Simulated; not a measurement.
# What PBE and r²SCAN cost for LiCrSi2O6

The system is a crystal of composition LiCrSi2O6. A run at the r²SCAN level (20 atoms, 4×4×5 k mesh) finished in 9.3 s, on 6 threads of an Intel Xeon 6975P-C (Granite Rapids). Every run below took under five minutes.

Cell: 20 atoms, space group C2/c, edges of 6.427, 6.427 and 5.268 Å, angles of 104.9°, 104.9° and 83.8°, 10.15 Å³ per atom. Single points with forces, stress and fields on a grid, run with an electronic-structure code.
- PBE+U (plane waves to 420 eV with PAW; 4×4×6 mesh; U = 3.7 eV on Cr; spin-polarised; also Bader charges and populations): 2.8 min on 4 threads of an Arm Neoverse N1; gap 3.28 eV, pressure 7.8 GPa, largest force 0.387 eV/Å, net moment 6.00 μB
- r²SCAN (plane waves to 500 eV with PAW (an earlier set); 4×4×5 mesh; no spin polarisation): 9.3 s on 6 threads of an Intel Xeon 6975P-C (Granite Rapids); no gap, pressure −0.7 GPa, largest force 0.907 eV/Å

No ratio is drawn from the two times, since the runs differ in hardware and settings.

The r²SCAN run was launched with `dft run input.yaml --threads 6 --pin off --max-ram 14336MiB --backend cpu --events-out ev --progress --plain --runs-dir out`.

Times are wall-clock times, each measured once on a shared host, where other jobs can slow it. The times of the program are those of a development build of December 2026. With spin, its times can include a search for a lower state. Gaps are read on the k mesh, which can miss the band edges. The results hold for the settings shown, and need not be converged.
